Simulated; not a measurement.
What PBE and r²SCAN cost for NdRu

The system is a crystal of composition NdRu. A run at the r²SCAN level (2 atoms, 10×10×10 k mesh) finished in 12 min, on 2 threads of an Arm Neoverse V1.

Cell: 2 atoms, space group Pm-3m, edges of 3.450 Å, angles of 90°, 20.53 Å³ per atom. Single points with forces, stress and populations, run with an electronic-structure code. Settings: spin-polarised. Hardware for each run: 2 threads of an Arm Neoverse V1.

Method  Basis        k mesh    Gap (eV)  Pressure (GPa)  Net moment (μB)  Wall time
PBE     PAW, 420 eV  6×6×6     none      0.0             2.94             19 s
r²SCAN  PAW, 500 eV  10×10×10  none      0.8             2.78             12 min

No ratio is drawn from the two times, since the runs differ in settings.

The r²SCAN run was launched with:
    dft run input.yaml --threads 2 --pin off --max-ram 2662MiB --backend cpu --events-out ev --progress --plain --runs-dir out

Each time is the wall time of a single run on a host shared with other jobs, which makes it rough. The program was a development build of December 2026, and later builds may differ in speed. With spin, its times can include a search for a lower state. Some runs may not have reached the lowest state. Results belong to these settings; their convergence is not shown here.
